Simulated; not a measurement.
# Timings for MgSc2Hg: PBE and r²SCAN

The system is a crystal of composition MgSc2Hg. A relaxation of cell and atoms at the r²SCAN level (4 atoms, 12×12×12 k mesh) needed 61 s, on 1 thread of an Arm Neoverse V2.

Starting cell: 4 atoms, space group Fm-3m, edges of 4.983 Å, angles of 60°, 21.88 Å³ per atom. Relaxations of cell and atoms, run with an electronic-structure code. Settings: a 12×12×12 k mesh; no spin polarisation.
- PBE (plane waves to 420 eV with PAW): 47 s on 1 thread of an Arm Neoverse V1; relaxed volume 22.16 Å³/atom, no gap
- r²SCAN (plane waves to 500 eV with PAW): 61 s on 1 thread of an Arm Neoverse V2; relaxed volume 21.82 Å³/atom, no gap

No cost ratio is given, since the runs differ in hardware and settings.

The r²SCAN run was launched with `dft run input.yaml --threads 1 --pin off --max-ram 2560MiB --backend cpu --events-out ev --progress --plain --runs-dir out`.

Each time is the wall time of a single run on a shared host, where other jobs can slow it. The program was a development build of December 2026, and later builds may differ in speed. The results hold for the settings shown, and need not be converged.
